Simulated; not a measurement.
# Timings for Li63O32: r²SCAN and HSE06

The system is a supercell of composition Li63O32 with a charge of −1 per cell. A run at the HSE06 level (95 atoms, 1×1×1 shifted k mesh) took 16 s, on one NVIDIA GB300 GPU and 8 threads of an Arm Neoverse V2. Every run below took under a minute.

Cell: 95 atoms, edges of 9.160 Å, angles of 90°, 8.09 Å³ per atom. Single point with forces, populations and analysis of states, run with an electronic-structure code. Settings: plane waves to 420 eV with PAW; a 1×1×1 shifted k mesh; no spin polarisation; symmetry off. HSE06 took 16 s on one NVIDIA GB300 GPU and 8 threads of an Arm Neoverse V2. Result: gap 7.35 eV, largest force 0.021 eV/Å.

Another structure of this composition, at the start: 95 atoms, edges of 9.145 Å, angles of 90°, 8.05 Å³ per atom. Relaxation of the atoms, computed with an electronic-structure code. Settings: plane waves to 500 eV with PAW; a 1×1×1 k mesh; no spin polarisation. r²SCAN took 49 s on 4 threads of an AMD EPYC 7R13 (Zen 3). Result: gap 5.70 eV.

The HSE06 run was launched with `dft run in.yaml --threads 8 --pin off --max-ram 118750MiB --runs-dir r --events-out ev --progress --plain --backend cuda --devices 0,`.

Each time is the wall time of a single run on a host shared with other jobs, which makes it rough. Other jobs may have used the GPU too. The program was a development build of December 2026, and later builds may differ in speed. Gaps lie between the cell's highest filled and lowest empty level on the k mesh. Results belong to these settings; their convergence is not shown here.
